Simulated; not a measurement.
# Si3HCl: results and run times by method

Si3HCl (SMILES [SiH][Si]#[Si]Cl) has 5 atoms, and is taken here as neutral and with spin multiplicity 3, which need not be its ground state. A run at the r²SCAN-D4/def2-SVP level (77 basis functions) took 15 s, on 1 thread of an AMD EPYC (Zen 3).

Neighbour distances: Si–Cl 2.23 Å, Si–Si 2.22 to 2.23 Å, Si–H 1.52 Å. Single points, computed with an electronic-structure code. Settings: unrestricted. Hardware for each run: 1 thread of an AMD EPYC (Zen 3).
- r²SCAN-D4 (def2-SVP, 77 functions; no search from other starts): 15 s; energy −1328.64700 hartree
- HF (STO-3G, 37 functions): 6.3 s; energy −1311.84180 hartree

No cost ratio is given, since the runs differ in settings. ⟨S²⟩ of the unrestricted determinant reaches 2.31, against 2.00 for a pure spin state.

The r²SCAN-D4/def2-SVP run was launched with `dft run input.yaml --threads 1 --pin off --max-ram 2610MiB --events-out events.jsonl --progress --plain --runs-dir runs`.

Each time is the wall time of a single run on a shared host, where other jobs can slow it. The program was a development build of December 2026, and later builds may differ in speed. Unless noted, its times include a search for a lower state from other starts. The results hold for the settings shown, and need not be converged.
